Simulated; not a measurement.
# C2H6BClMg at 2 levels of theory: results, times and hardware

C2H6BClMg has 11 atoms, and is taken here as neutral and with spin multiplicity 1. A run at the r²SCAN-D4/def2-SVP level (108 basis functions) finished in 2.5 s, on 2 threads of an Arm Neoverse V1. Every run below took under ten seconds.

Neighbour distances include: Mg–Cl 2.37 Å, B–Cl 1.81 Å, Mg–C 2.23 Å, Mg–B 2.23 Å. Single points, run with an electronic-structure code. Each run used 2 threads of an Arm Neoverse V1.

| Method | Basis | Energy (hartree) | Wall time | Notes |
| --- | --- | --- | --- | --- |
| r²SCAN-D4 | def2-SVP (108 functions) | −764.57916 | 2.5 s | no search from other starts |
| HF | STO-3G (39 functions) | −754.43772 | 0.18 s |  |

No ratio is drawn from the two times, since the runs differ in settings.

The r²SCAN-D4/def2-SVP run was launched with `dft run input.yaml --threads 2 --pin off --max-ram 4350MiB --events-out events.jsonl --progress --plain --runs-dir runs`.

Times are wall-clock times, each measured once on a shared host, where other jobs can slow it. The program was a development build of December 2026, and later builds may differ in speed. Unless noted, its times include a search for a lower state from other starts. Results belong to these settings; their convergence is not shown here.
